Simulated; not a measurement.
# What PBE and MP2 cost for YbH12O6

YbH12O6 has 19 atoms, and is taken here with a charge of +3 and with spin multiplicity 2. A run at the MP2/def2-SVP level (225 basis functions) finished in 96 s, on 4 threads of an Intel Xeon at 2.5 GHz, building on an earlier run. Every run below took under ten minutes.

Neighbour distances: Yb–O 2.30 Å, O–H 0.99 Å. Single points, computed with an electronic-structure code. Settings: unrestricted; no search from other starts; core potential. Each one ran with 4 threads of an Intel Xeon at 2.5 GHz.

| Method | Basis | Energy (hartree) | Correlation energy (hartree) | Wall time | Notes |
| --- | --- | --- | --- | --- | --- |
| PBE-D4 | def2-TZVP (354 functions) | −1617.04756 | – | 59 s | started from an earlier run |
| r²SCAN-D4 | def2-TZVP (354 functions) | −1616.51038 | – | 4.6 min | started from an earlier run; also forces |
| HF | def2-SVP (225 functions) | −1610.82890 | – | 1.9 min | also forces |
| PBE0-D4 | def2-TZVP (354 functions) | −1616.69366 | – | 6.6 min | started from an earlier run |
| B2PLYP | def2-TZVP (354 functions) | −1616.10752 | – | 4.5 min | 10 frozen orbitals; started from an earlier run |
| MP2 | def2-SVP (225 functions) | −1613.11451 | −2.28562 | 96 s | 10 frozen orbitals; started from an earlier run |

No ratio to PBE-D4/def2-TZVP is drawn for the higher levels, because of different settings or a start from an earlier run.

The MP2/def2-SVP run was launched with `dft run in.yaml --threads 4 --pin off --events-out ev --progress --plain --max-ram 6963MiB`.

Times are wall-clock times, each measured once on a host shared with other jobs, which makes it rough. The program was a development build of December 2026, and later builds may differ in speed. Results belong to these settings; their convergence is not shown here.
